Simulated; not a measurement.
# Ag5 at 3 levels of theory: results, times and hardware

The system is a slab of composition Ag5. A run at the HSE06 level (5 atoms, 10×10×1 k mesh) needed 17 s, on 16 threads of an Intel Xeon 6975P-C (Granite Rapids), building on an earlier run. Every run below took under five minutes.

Cell: 5 atoms, edges of 2.946, 2.946 and 24.605 Å, angles of 90°, 90° and 120°. Single points with forces, run with an electronic-structure code. Settings: a 10×10×1 k mesh; no spin polarisation.
- PBE (plane waves to 420 eV with PAW): 5.0 s on 4 threads of an Arm Neoverse N1; no gap, largest force 0.093 eV/Å
- r²SCAN (plane waves to 500 eV with PAW; also DOS and fields on a grid): 24 s on 4 threads of an Arm Neoverse V1; no gap, largest force 0.149 eV/Å

No ratio is drawn from the two times, since the runs differ in hardware and settings.

Another structure of this composition: 5 atoms, edges of 2.889, 2.889 and 26.436 Å, angles of 90°, 90° and 60°. Single point with forces, run with an electronic-structure code. Settings: plane waves to 420 eV with PAW; a 10×10×1 k mesh; no spin polarisation; started from an earlier run. HSE06 took 17 s on 16 threads of an Intel Xeon 6975P-C (Granite Rapids). Result: no gap, largest force 0.017 eV/Å.

Another structure of this composition, at the start: 5 atoms, edges of 2.902, 2.902 and 24.478 Å, angles of 90°, 90° and 120°. Relaxation of the atoms, run with an electronic-structure code. Further output: fields on a grid. Settings: plane waves to 500 eV with PAW; a 12×12×1 k mesh; no spin polarisation. r²SCAN took 87 s on 2 threads of an AMD EPYC 7R43 (Zen 3). Result: no gap.

The HSE06 run was launched with `dft run input.yaml --threads 16 --pin off --max-ram 32768MiB --backend cpu --events-out ev --progress --plain --runs-dir out`.

Times are wall-clock times, each measured once on a host shared with other jobs, which makes it rough. The program was a development build of December 2026, and later builds may differ in speed. The results hold for the settings shown, and need not be converged.
